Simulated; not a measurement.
# What PBE and CCSD(T) cost for BSiH2O

BSiH2O has 5 atoms, and is taken here as neutral and with spin multiplicity 2. A run at the CCSD(T)/def2-TZVPP level (132 basis functions) finished in 22 s, on 2 threads of an Intel Xeon Platinum 8259CL (Cascade Lake).

Neighbour distances: B–Si 1.91 Å, B–O 1.31 Å, Si–H 1.54 Å, O–H 0.96 Å. Single points, run with an electronic-structure code. Settings: def2-TZVPP (132 functions); unrestricted. Each one ran with 2 threads of an Intel Xeon Platinum 8259CL (Cascade Lake).
- PBE-D4: 1.8 s; energy −390.49945 hartree
- r²SCAN-D4: 3.2 s; energy −390.68357 hartree
- B3LYP-D4: 2.3 s; energy −390.79429 hartree
- PBE0-D4: 2.3 s; energy −390.52670 hartree
- ωB97M-V: 6.5 s; energy −390.70708 hartree
- CCSD(T) (7 frozen orbitals): 22 s; energy −390.11380 hartree, correlation energy −0.46672 hartree

No ratio to PBE-D4 is drawn for the higher levels, because of different settings or searches for a lower state.

The CCSD(T) run was launched with `dft run in.yaml --threads 2 --pin off --events-out ev --progress --plain --max-ram 4352MiB`.

Times are wall-clock times, each measured once on a host shared with other jobs, which makes it rough. The program was a development build of December 2026, and later builds may differ in speed. Unless noted, its times include a search for a lower state from other starts. Results belong to these settings; their convergence is not shown here.
